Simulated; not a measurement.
What PBE and r²SCAN cost for LiCu2P2

The system is a crystal of composition LiCu2P2. A run at the r²SCAN level (5 atoms, 10×10×10 k mesh) finished in 96 s, on 1 thread of an Intel Xeon 6975P-C (Granite Rapids). Every run below took under five minutes.

Cell: 5 atoms, space group I4/mmm, edges of 5.504, 5.502 and 3.899 Å, angles of 69.3°, 69.2° and 41.5°, 14.48 Å³ per atom. Single points with forces, stress, bands on a path, DOS, Bader charges, populations and fields on a grid, run with an electronic-structure code. Settings: a 10×10×10 k mesh; no spin polarisation. Each one ran with 1 thread of an Intel Xeon 6975P-C (Granite Rapids).

Method  Basis        Gap (eV)  Pressure (GPa)  Largest force (eV/Å)  Wall time
PBE     PAW, 420 eV  none      0.0             0.001                 63 s
r²SCAN  PAW, 500 eV  none      −2.3            0.016                 96 s

No ratio is drawn from the two times, since the runs differ in settings.

The r²SCAN run was launched with:
    dft run input.yaml --threads 1 --pin off --max-ram 2560MiB --backend cpu --events-out ev --progress --plain --runs-dir out

Times are wall-clock times, each measured once on a shared host, where other jobs can slow it. The times of the program are those of a development build of December 2026. Results belong to these settings; their convergence is not shown here.
